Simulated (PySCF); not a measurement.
# How long does ωB97X take for C6H5O2?

C6H5O2 (SMILES OC1=C=C(O)[CH-]C=C1) has 13 atoms, and is taken here with a charge of −1 and with spin multiplicity 1. A run at the ωB97X-D3(BJ)/ma-def2-TZVP level (310 basis functions) needed 23 s in PySCF, on 1 thread of an Arm Neoverse V2. Every run below took under a minute.

Neighbour distances: C–O 1.39 Å, C–C 1.39 to 1.41 Å, O–H 0.96 Å, C–H 1.09 to 1.10 Å. Single points, computed with PySCF 2.14.0 (with in-house routines). Settings: density fitting. Hardware for each run: 1 thread of an Arm Neoverse V2.

| Method | Basis | Energy (hartree) | HOMO–LUMO gap (eV) | Wall time |
| --- | --- | --- | --- | --- |
| BP86-D3(BJ) | ma-def2-TZVP (310 functions) | −382.23367 | 1.81 | 43 s |
| B3LYP-D3(BJ) | def2-SV(P) (122 functions) | −381.75208 | 4.48 | 4.0 s |
| ωB97X-D3(BJ) | ma-def2-TZVP (310 functions) | −382.33198 | 6.37 | 23 s |

With matching settings and hardware, ωB97X-D3(BJ)/ma-def2-TZVP took about 0.55 times as long as BP86-D3(BJ)/ma-def2-TZVP. A ratio under one can come from fewer iterations or a quieter host. No ratio to BP86-D3(BJ)/ma-def2-TZVP is drawn for B3LYP-D3(BJ)/def2-SV(P), since the runs differ in settings. The highest filled level lies above zero in at least one run, where the extra charge is then held only by the finite basis.

Each time is the wall time of a single run on a shared host, where other jobs can slow it. The results hold for the settings shown, and need not be converged.
